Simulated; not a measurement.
ZrH2SOClF at 8 levels of theory: results, times and hardware

ZrH2SOClF (SMILES [OH][Zr]([F])([SH])[Cl]) has 7 atoms, and is taken here as neutral and with spin multiplicity 1. A run at the CCSD(T)/def2-TZVPP level (230 basis functions) took 7.5 s, on one NVIDIA H100 GPU and 2 threads of an AMD EPYC 7R13 (Zen 3). Every run below took under a minute.

Neighbour distances include: Zr–Cl 2.35 Å, Zr–S 2.44 Å, Zr–F 1.90 Å, Zr–O 1.89 Å. Single points, run with an electronic-structure code. Settings: core potential.

Method     Basis                       Energy (hartree)  Correlation energy (hartree)  HOMO–LUMO gap (eV)  Dipole (D)  Wall time  Hardware                                            Notes
PBE-D4     def2-TZVPP (230 functions)  −1081.61078       –                             4.23                2.23        3.7 s      2 threads, AMD EPYC 7R13 (Zen 3)                    also forces
r²SCAN-D4  def2-TZVPP (230 functions)  −1082.01740       –                             4.69                2.26        6.5 s      2 threads, AMD EPYC 7R13 (Zen 3)                    also forces
B3LYP-D4   def2-TZVPP (230 functions)  −1082.18196       –                             5.81                2.25        7.5 s      2 threads, AMD EPYC 7R13 (Zen 3)                    also forces
PBE0-D4    def2-TZVPP (230 functions)  −1081.64629       –                             6.28                –           4.6 s      2 threads, AMD EPYC 7R13 (Zen 3)
ωB97M-V    def2-TZVPP (230 functions)  −1081.94555       –                             10.43               2.32        17 s       2 threads, AMD EPYC 7R13 (Zen 3)                    also forces
B2PLYP     def2-TZVPP (230 functions)  −1081.68275       –                             –                   –           8.5 s      2 threads, AMD EPYC 7R13 (Zen 3)                    12 frozen orbitals
MP2        def2-QZVPP (395 functions)  −1080.80822       −1.33717                      –                   –           12 s       1 × NVIDIA H100 + 2 threads, AMD EPYC 7R13 (Zen 3)  12 frozen orbitals
CCSD(T)    def2-TZVPP (230 functions)  −1080.71797       −1.28358                      –                   –           7.5 s      1 × NVIDIA H100 + 2 threads, AMD EPYC 7R13 (Zen 3)  12 frozen orbitals

With matching settings and hardware, r²SCAN-D4/def2-TZVPP took about 1.8 times as long as PBE-D4/def2-TZVPP, and ωB97M-V/def2-TZVPP about 4.5 times. No ratio to PBE-D4/def2-TZVPP is drawn for some of the others, since the runs differ in hardware or settings.

Neighbour distances at the start include: Zr–Cl 2.27 Å, Zr–S 2.44 Å, Zr–F 1.86 Å, Zr–O 1.83 Å. Geometry optimisation, computed with an electronic-structure code. Settings: def2-TZVP (188 functions); core potential. PBE0-D4 took 38 s on one NVIDIA H100 GPU and 2 threads of an AMD EPYC 7R13 (Zen 3). Result: energy −1081.63938 hartree, dipole 2.27 D.

The CCSD(T)/def2-TZVPP run was launched with:
    dft run in.yaml --threads 2 --pin off --events-out ev --progress --plain --max-ram 32768MiB --backend cuda --devices 0, --max-vram 18GiB

Times are wall-clock times, each measured once on a host shared with other jobs, which makes it rough. Other jobs may have used the GPU too. The times of the program are those of a development build of December 2026. Unless noted, its times include a search for a lower state from other starts. The results hold for the settings shown, and need not be converged.
